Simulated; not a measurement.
# CH5AlFSi at 2 levels of theory: results, times and hardware

CH5AlFSi (SMILES C[SiH+][AlH][F]) has 9 atoms, and is taken here with a charge of +1 and with spin multiplicity 1. A run at the r²SCAN-D4/def2-SVP level (89 basis functions) finished in 1.3 s, on 1 thread of an Intel Xeon 6975P-C (Granite Rapids).

Neighbour distances include: Al–Si 2.52 Å, Al–F 1.63 Å, Si–C 1.90 Å, Si–H 1.48 Å. Single points, computed with an electronic-structure code. Each one ran with 1 thread of an Intel Xeon 6975P-C (Granite Rapids).

| Method | Basis | Energy (hartree) | HOMO–LUMO gap (eV) | Wall time | Notes |
| --- | --- | --- | --- | --- | --- |
| r²SCAN-D4 | def2-SVP (89 functions) | −672.23140 | 2.72 | 1.3 s | no search from other starts |
| HF | STO-3G (33 functions) | −662.84672 | – | 0.14 s |  |

No ratio is drawn from the two times, since the runs differ in settings.

The r²SCAN-D4/def2-SVP run was launched with `dft run input.yaml --threads 1 --pin off --max-ram 2610MiB --events-out events.jsonl --progress --plain --runs-dir runs`.

Times are wall-clock times, each measured once on a host shared with other jobs, which makes it rough. The times of the program are those of a development build of December 2026. Unless noted, its times include a search for a lower state from other starts. The results hold for the settings shown, and need not be converged.
